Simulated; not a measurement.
# How long does CCSD(T) take for C4H5NO3?

C4H5NO3 (SMILES NC(=O)C=COC=O) has 13 atoms, and is taken here as neutral and with spin multiplicity 1. A run at the CCSD(T)/def2-SVP level (137 basis functions) finished in 35 s, on 4 threads of an Arm Neoverse V1.

Neighbour distances include: C–O 1.19 to 1.37 Å, C–N 1.36 Å, C–C 1.34 to 1.49 Å, N–H 1.01 Å. Single points, computed with an electronic-structure code. Each one ran with 4 threads of an Arm Neoverse V1.

| Method | Basis | Energy (hartree) | Correlation energy (hartree) | Wall time | Notes |
| --- | --- | --- | --- | --- | --- |
| MP2 | def2-TZVPP (318 functions) | −435.11835 | −1.51893 | 9.6 s | 8 frozen orbitals |
| CCSD(T) | def2-SVP (137 functions) | −434.38873 | −1.30080 | 35 s | 8 frozen orbitals |

No ratio is drawn from the two times, since the runs differ in settings.

Another geometry was used too. Neighbour distances include: C–O 1.19 to 1.38 Å, C–N 1.35 Å, C–C 1.33 to 1.49 Å, N–H 1.00 to 1.01 Å. Single point, run with an electronic-structure code. Settings: def2-SVP (137 functions); no search from other starts. r²SCAN-D4 took 1.8 s on 4 threads of an Arm Neoverse V1. Result: energy −435.30293 hartree.

The CCSD(T)/def2-SVP run was launched with `dft run input.yaml --threads 4 --pin off --max-ram 7830MiB --events-out events.jsonl --progress --plain --runs-dir runs`.

Times are wall-clock times, each measured once on a shared host, where other jobs can slow it. The times of the program are those of a development build of December 2026. Unless noted, its times include a search for a lower state from other starts. Results belong to these settings; their convergence is not shown here.
